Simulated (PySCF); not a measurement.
# What LDA and ωB97X cost for C4H7O2

C4H7O2 (SMILES C=CCOC[O-]) has 13 atoms, and is taken here with a charge of −1 and with spin multiplicity 1. A run at the ωB97X-D3(BJ)/ma-def2-TZVP level (252 basis functions) finished in 14 s in PySCF, on 1 thread of an Arm Neoverse V1.

Neighbour distances: C–O 1.28 to 1.54 Å, C–C 1.34 to 1.49 Å, C–H 1.09 to 1.14 Å. Single points, run with PySCF 2.14.0 (with in-house routines). Settings: density fitting. Each run used 1 thread of an Arm Neoverse V1.

| Method | Basis | Energy (hartree) | HOMO–LUMO gap (eV) | Wall time |
| --- | --- | --- | --- | --- |
| LDA | def2-SV(P) (98 functions) | −304.27219 | 1.71 | 6.5 s |
| ωB97X-D3(BJ) | ma-def2-TZVP (252 functions) | −307.28204 | 6.67 | 14 s |

No cost ratio is given, since the runs differ in settings. The highest filled level lies above zero in at least one run, where the extra charge is then held only by the finite basis.

Each time is the wall time of a single run on a host shared with other jobs, which makes it rough. Results belong to these settings; their convergence is not shown here.
